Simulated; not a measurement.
C3H7GaSi at 11 levels of theory: results, times and hardware

C3H7GaSi (SMILES C#C[CH2][GaH][SiH3]) has 12 atoms, and is taken here as neutral and with spin multiplicity 1. A run at the CCSD(T)/def2-TZVPP level (281 basis functions) finished in 5.9 min, on 4 threads of an Arm Neoverse V1.

Neighbour distances include: Ga–Si 2.41 Å, Ga–C 2.00 Å, C–C 1.20 to 1.44 Å, Ga–H 1.58 Å. Single points, computed with an electronic-structure code. Each one ran with 4 threads of an Arm Neoverse V1.

Method     Basis                       Energy (hartree)  Correlation energy (hartree)  HOMO–LUMO gap (eV)  Dipole (D)  Wall time  Notes
BLYP-D4    def2-TZVPP (281 functions)  −2332.87411       –                             2.97                –           3.9 s
revPBE-D4  def2-TZVPP (281 functions)  −2332.63768       –                             3.11                –           4.0 s
B97M-V     def2-TZVPP (281 functions)  −2332.40655       –                             3.29                –           16 s
r²SCAN-D4  def2-TZVPP (281 functions)  −2332.73308       –                             3.45                0.91        8.5 s      also forces
HSE06-D4   def2-TZVPP (281 functions)  −2332.31153       –                             4.19                –           6.0 s
PBE0-D4    def2-TZVPP (281 functions)  −2332.32666       –                             4.96                –           6.5 s
ωB97X-V    def2-TZVPP (281 functions)  −2332.58552       –                             9.14                –           14 s
PBE-QIDH   def2-TZVPP (281 functions)  −2331.87557       –                             –                   –           9.5 s      17 frozen orbitals
MP2        def2-QZVPP (540 functions)  −2331.00655       −1.11722                      –                   –           53 s       17 frozen orbitals
RPA@PBE    def2-TZVPP (281 functions)  −2331.15318       −1.39051                      –                   –           11 s       17 frozen orbitals
CCSD(T)    def2-TZVPP (281 functions)  −2330.74636       −0.91092                      –                   –           5.9 min    17 frozen orbitals

On like hardware and at like settings, PBE-QIDH/def2-TZVPP took about 2.5 times as long as BLYP-D4/def2-TZVPP, RPA@PBE/def2-TZVPP about 2.7 times and CCSD(T)/def2-TZVPP about 91 times. No ratio to BLYP-D4/def2-TZVPP is drawn for r²SCAN-D4/def2-TZVPP or MP2/def2-QZVPP, since the runs differ in settings.

The CCSD(T)/def2-TZVPP run was launched with:
    dft run in.yaml --threads 4 --pin off --events-out ev --progress --plain --max-ram 10444MiB

Times are wall-clock times, each measured once on a shared host, where other jobs can slow it. The program was a development build of December 2026, and later builds may differ in speed. Unless noted, its times include a search for a lower state from other starts. Results belong to these settings; their convergence is not shown here.
